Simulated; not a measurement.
# Timings for ZrN2: PBE, RPA@PBE and more

ZrN2 has 3 atoms, and is taken here as neutral and with spin multiplicity 3, which need not be its ground state. A run at the RPA@PBE/def2-SVP level (59 basis functions) needed 39 s, on 1 thread of an AMD EPYC 7R13 (Zen 3). Every run below took under five minutes.

Neighbour distances: Zr–N 2.07 Å, N–N 1.13 Å. Single points, computed with an electronic-structure code. Settings: def2-SVP (59 functions); unrestricted; core potential. Each run used 1 thread of an AMD EPYC 7R13 (Zen 3).

| Method | Energy (hartree) | Correlation energy (hartree) | Wall time | Notes |
| --- | --- | --- | --- | --- |
| PBE | −156.25708 | – | 31 s |  |
| r²SCAN | −156.32195 | – | 77 s |  |
| HF | −155.26131 | – | 16 s |  |
| B3LYP | −156.37297 | – | 37 s |  |
| PBE0 | −156.21901 | – | 23 s |  |
| ωB97M-V | −156.23798 | – | 32 s |  |
| B2PLYP | −156.09234 | – | 37 s | 6 frozen orbitals |
| RPA@PBE | −155.81719 | −0.59747 | 39 s | 6 frozen orbitals |

No ratio to PBE is drawn for the higher levels, because of searches for a lower state. ⟨S²⟩ of the unrestricted determinant reaches 3.01, against 2.00 for a pure spin state.

The RPA@PBE run was launched with `dft run in.yaml --threads 1 --pin off --events-out ev --progress --plain --max-ram 2816MiB --backend cpu`.

Times are wall-clock times, each measured once on a host shared with other jobs, which makes it rough. The program was a development build of December 2026, and later builds may differ in speed. Unless noted, its times include a search for a lower state from other starts. The results hold for the settings shown, and need not be converged.
